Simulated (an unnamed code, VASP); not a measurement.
# How long does HSE06 take for KNaB2H8?

The system is a crystal of composition KNaB2H8. A run at the HSE06 level (12 atoms, 6×6×2 k mesh) needed 6.5 min in VASP, with 4 MPI ranks on an Intel Xeon Platinum 8488C (Sapphire Rapids).

Cell: 12 atoms, space group P3m1, edges of 4.630, 4.630 and 6.992 Å, angles of 90°, 90° and 120°, 10.81 Å³ per atom. Single point with forces, stress and fields on a grid, computed with VASP 6.6.1. Settings: plane waves to 420 eV with PAW (B, H, K_sv, Na_pv); a 6×6×2 k mesh; no spin polarisation. HSE06 (PRECFOCK = Fast) took 6.5 min with 4 MPI ranks on an Intel Xeon Platinum 8488C (Sapphire Rapids). Result: gap 7.70 eV, pressure 0.2 GPa, largest force 0.089 eV/Å.

The time of HSE06 includes a first step with PBE, which took 22 s. A busy host probably lengthened the run of HSE06.

Starting cell: 12 atoms, space group P1, edges of 4.630, 4.630 and 6.992 Å, angles of 90°, 90° and 120°, 10.81 Å³ per atom. Relaxation of cell and atoms, run with the unnamed code. Settings: plane waves to 420 eV with PAW; a 6×6×4 k mesh; no spin polarisation; PBE-D3(BJ). Result: relaxed volume 10.80 Å³/atom, gap 6.36 eV.

Each step of the HSE06 run was launched with `mpirun -np 4 vasp_std > vasp.out`.

Each time is the wall time of a single run on a shared host, where other jobs can slow it. Gaps are read on the k mesh, which can miss the band edges. Results belong to these settings; their convergence is not shown here.
